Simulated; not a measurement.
# CH11GeNOSi2 at 3 levels of theory: results, times and hardware

CH11GeNOSi2 (SMILES CO[SiH2]N[SiH2][GeH3]) has 17 atoms, and is taken here as neutral and with spin multiplicity 1. A run at the CCSD(T)/def2-SVP level (165 basis functions) finished in 2.0 min, on 2 threads of an Arm Neoverse V2. Every run below took under five minutes.

Neighbour distances include: Ge–Si 2.38 Å, Si–O 1.67 Å, Si–N 1.72 to 1.75 Å, C–O 1.40 Å. Single points, computed with an electronic-structure code. Each one ran with 2 threads of an Arm Neoverse V2.
- MP2 (def2-TZVPP, 379 functions; 22 frozen orbitals): 28 s; energy −2828.13961 hartree, correlation energy −1.13788 hartree
- CCSD(T) (def2-SVP, 165 functions; 22 frozen orbitals): 2.0 min; energy −2827.34743 hartree, correlation energy −1.02811 hartree

No cost ratio is given, since the runs differ in settings.

Another geometry was used too. Neighbour distances include: Ge–Si 2.33 Å, Si–O 1.62 Å, Si–N 1.72 Å, C–O 1.39 Å. Single point, run with an electronic-structure code. Settings: def2-SVP (165 functions); no search from other starts. r²SCAN-D4 took 5.4 s on 2 threads of an Arm Neoverse V2. Result: energy −2830.01717 hartree, HOMO–LUMO gap 5.64 eV.

The CCSD(T)/def2-SVP run was launched with `dft run input.yaml --threads 2 --pin off --max-ram 5220MiB --events-out events.jsonl --progress --plain --runs-dir runs`.

Times are wall-clock times, each measured once on a shared host, where other jobs can slow it. The program was a development build of December 2026, and later builds may differ in speed. Unless noted, its times include a search for a lower state from other starts. The results hold for the settings shown, and need not be converged.
